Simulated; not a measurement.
# The cost of calculations on PHSO

PHSO (SMILES O=[PH]=S) has 4 atoms, and is taken here as neutral and with spin multiplicity 1. A run at the r²SCAN-D4/def2-SVP level (55 basis functions) needed 2.5 s, on 1 thread of an AMD EPYC (Zen 3). Every run below took under ten seconds.

Neighbour distances: P–S 1.92 Å, P–O 1.45 Å, P–H 1.41 Å. Single points, run with an electronic-structure code. Each one ran with 1 thread of an AMD EPYC (Zen 3).

| Method | Basis | Energy (hartree) | Wall time | Notes |
| --- | --- | --- | --- | --- |
| r²SCAN-D4 | def2-SVP (55 functions) | −814.99336 | 2.5 s | no search from other starts |
| HF | STO-3G (24 functions) | −804.35942 | 0.48 s |  |

No ratio is drawn from the two times, since the runs differ in settings.

The r²SCAN-D4/def2-SVP run was launched with `dft run input.yaml --threads 1 --pin off --max-ram 2610MiB --events-out events.jsonl --progress --plain --runs-dir runs`.

Each time is the wall time of a single run on a shared host, where other jobs can slow it. The times of the program are those of a development build of December 2026. Unless noted, its times include a search for a lower state from other starts. The results hold for the settings shown, and need not be converged.
